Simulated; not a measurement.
# How long does CCSD(T) take for NiS2?

NiS2 has 3 atoms, and is taken here as neutral and with spin multiplicity 1. A run at the CCSD(T)/def2-TZVPD level (140 basis functions) took 41 s, on 4 threads of an Arm Neoverse V1, building on an earlier run. Every run below took under a minute.

Neighbour distances: Ni–S 2.12 Å, S–S 2.03 Å. Single points, run with an electronic-structure code. Settings: no search from other starts. Each run used 4 threads of an Arm Neoverse V1.

| Method | Basis | Energy (hartree) | Correlation energy (hartree) | HOMO–LUMO gap (eV) | Wall time | Notes |
| --- | --- | --- | --- | --- | --- | --- |
| PBE-D4 | def2-TZVPD (140 functions) | −2304.19422 | – | – | 2.4 s | started from an earlier run |
| r²SCAN-D4 | def2-TZVPD (140 functions) | −2304.67939 | – | – | 3.1 s | started from an earlier run |
| HF | STO-3G (36 functions) | −2276.31095 | – | 9.02 | 0.45 s |  |
| HSE06-D4 | def2-TZVP (119 functions) | −2304.19993 | – | 1.09 | 1.4 s | started from an earlier run |
| PBE0-D4 | def2-TZVPD (140 functions) | −2304.22034 | – | 1.85 | 1.9 s | started from an earlier run |
| B2PLYP | def2-TZVP (119 functions) | −2304.28360 | – | – | 2.4 s | 15 frozen orbitals; started from an earlier run |
| MP2 | def2-TZVP (119 functions) | −2302.83440 | −1.00596 | – | 4.2 s | 15 frozen orbitals; started from an earlier run |
| CCSD(T) | def2-TZVPD (140 functions) | −2302.86936 | −1.03863 | – | 41 s | 15 frozen orbitals; started from an earlier run |

No ratio to PBE-D4/def2-TZVPD is drawn for the higher levels, because of different settings or a start from an earlier run. The T1 diagnostic reaches 0.074, so coupled cluster is less dependable here than usual.

The CCSD(T)/def2-TZVPD run was launched with `dft run in.yaml --threads 4 --pin off --events-out ev --progress --plain --max-ram 3916MiB`.

Each time is the wall time of a single run on a shared host, where other jobs can slow it. The program was a development build of December 2026, and later builds may differ in speed. Results belong to these settings; their convergence is not shown here.
